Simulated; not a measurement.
# How long does HSE06 take for Zn16Si16As31?

The system is a supercell of composition Zn16Si16As31 with a charge of +3 per cell. A run at the HSE06 level (63 atoms, 1×1×1 shifted k mesh) needed 31 s, on one NVIDIA GB200 GPU and 8 threads of an Arm Neoverse V2.

Cell: 63 atoms, edges of 11.171, 11.171 and 10.916 Å, angles of 90°, 21.62 Å³ per atom. Single point with forces, populations and analysis of states, computed with an electronic-structure code. Settings: plane waves to 420 eV with PAW; a 1×1×1 shifted k mesh; no spin polarisation; symmetry off. HSE06 took 31 s on one NVIDIA GB200 GPU and 8 threads of an Arm Neoverse V2. Result: gap 0.90 eV, largest force 0.436 eV/Å.

Starting cell: 63 atoms, edges of 11.171, 11.171 and 10.916 Å, angles of 90°, 21.62 Å³ per atom. Its atoms' positions may differ from those above. Relaxation of the atoms, run with an electronic-structure code. Further output: populations. Settings: plane waves to 420 eV with PAW; a 1×1×1 shifted k mesh; no spin polarisation; symmetry off. PBEsol took 7.4 s on one NVIDIA GB200 GPU and 8 threads of an Arm Neoverse V2. Result: gap 0.13 eV.

The HSE06 run was launched with `dft run in.yaml --threads 8 --pin off --max-ram 118750MiB --runs-dir r --events-out ev --progress --plain --backend cuda --devices 0, --max-vram 170GiB`.

Times are wall-clock times, each measured once on a shared host, where other jobs can slow it. Other jobs may have used the GPU too. The times of the program are those of a development build of December 2026. Gaps lie between the cell's highest filled and lowest empty level on the k mesh. The results hold for the settings shown, and need not be converged.
